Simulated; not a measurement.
# C2H7FSn: results and run times by method

C2H7FSn (SMILES C[CH](F)[SnH3]) has 11 atoms, and is taken here as neutral and with spin multiplicity 1. A run at the CCSD(T)/def2-TZVPP level (241 basis functions) took 3.0 min, on 4 threads of an Arm Neoverse V1. Every run below took under five minutes.

Neighbour distances include: Sn–C 2.18 Å, C–F 1.40 Å, C–C 1.51 Å, Sn–H 1.70 to 1.71 Å. Single points, run with an electronic-structure code. Settings: core potential. Each run used 4 threads of an Arm Neoverse V1.

| Method | Basis | Energy (hartree) | Correlation energy (hartree) | HOMO–LUMO gap (eV) | Dipole (D) | Wall time | Notes |
| --- | --- | --- | --- | --- | --- | --- | --- |
| LDA | def2-TZVPP (241 functions) | −392.85266 | – | 5.79 | – | 1.1 s |  |
| revPBE-D4 | def2-TZVPP (241 functions) | −394.61013 | – | 5.89 | – | 1.9 s |  |
| B97M-V | def2-TZVPP (241 functions) | −394.57382 | – | 6.32 | – | 9.0 s |  |
| r²SCAN-D4 | def2-TZVPP (241 functions) | −394.59166 | – | 6.52 | 1.58 | 4.4 s | also forces |
| BHLYP-D4 | def2-TZVPP (241 functions) | −394.44980 | – | 9.70 | – | 2.7 s |  |
| HSE06-D4 | def2-TZVPP (241 functions) | −394.40588 | – | 7.12 | – | 2.8 s |  |
| PBE0-D4 | def2-TZVPP (241 functions) | −394.41752 | – | 7.87 | – | 2.6 s |  |
| B2PLYP | def2-TZVPP (241 functions) | −394.25796 | – | – | – | 4.8 s | 7 frozen orbitals |
| MP2 | def2-QZVPP (463 functions) | −393.84039 | −1.19777 | – | – | 19 s | 7 frozen orbitals |
| RPA@PBE | def2-TZVPP (241 functions) | −394.05622 | −1.48005 | – | – | 5.5 s | 7 frozen orbitals |
| CCSD(T) | def2-TZVPP (241 functions) | −393.63531 | −1.00261 | – | – | 3.0 min | 7 frozen orbitals |

At the same numerical settings on the same kind of machine, B2PLYP/def2-TZVPP took about 4.2 times as long as LDA/def2-TZVPP, RPA@PBE/def2-TZVPP about 4.8 times and CCSD(T)/def2-TZVPP about 150 times. No ratio to LDA/def2-TZVPP is drawn for r²SCAN-D4/def2-TZVPP or MP2/def2-QZVPP, since the runs differ in settings.

The CCSD(T)/def2-TZVPP run was launched with `dft run in.yaml --threads 4 --pin off --events-out ev --progress --plain --max-ram 10444MiB`.

Times are wall-clock times, each measured once on a shared host, where other jobs can slow it. The program was a development build of December 2026, and later builds may differ in speed. Unless noted, its times include a search for a lower state from other starts. The results hold for the settings shown, and need not be converged.
